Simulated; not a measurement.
# How long does CCSD(T) take for Si2H2S?

Si2H2S (SMILES [SiH2]=[Si]=S) has 5 atoms, and is taken here as neutral and with spin multiplicity 1. A run at the CCSD(T)/def2-TZVPP level (154 basis functions) finished in 16 s, on 1 thread of an Intel Xeon at 2.6 GHz (Ice Lake). Every run below took under a minute.

Neighbour distances: Si–S 2.00 Å, Si–Si 2.22 Å, Si–H 1.49 Å. Single points, run with an electronic-structure code. Each run used 1 thread of an Intel Xeon at 2.6 GHz (Ice Lake).
- r²SCAN-D4 (def2-SVP, 64 functions; no search from other starts): 1.1 s; energy −977.95274 hartree
- HF (STO-3G, 29 functions): 0.14 s; energy −965.42499 hartree

No cost ratio is given, since the runs differ in settings.

Another geometry was used too. Neighbour distances: Si–S 1.93 Å, Si–Si 2.28 Å, Si–H 1.52 Å. Single point, run with an electronic-structure code. Settings: def2-TZVPP (154 functions). CCSD(T) (15 frozen orbitals) took 16 s on 1 thread of an Intel Xeon at 2.6 GHz (Ice Lake). Result: energy −977.00206 hartree, correlation energy −0.46273 hartree.

The CCSD(T)/def2-TZVPP run was launched with `dft run input.yaml --threads 1 --pin off --max-ram 2610MiB --events-out events.jsonl --progress --plain --runs-dir runs`.

Times are wall-clock times, each measured once on a host shared with other jobs, which makes it rough. The program was a development build of December 2026, and later builds may differ in speed. Unless noted, its times include a search for a lower state from other starts. Results belong to these settings; their convergence is not shown here.
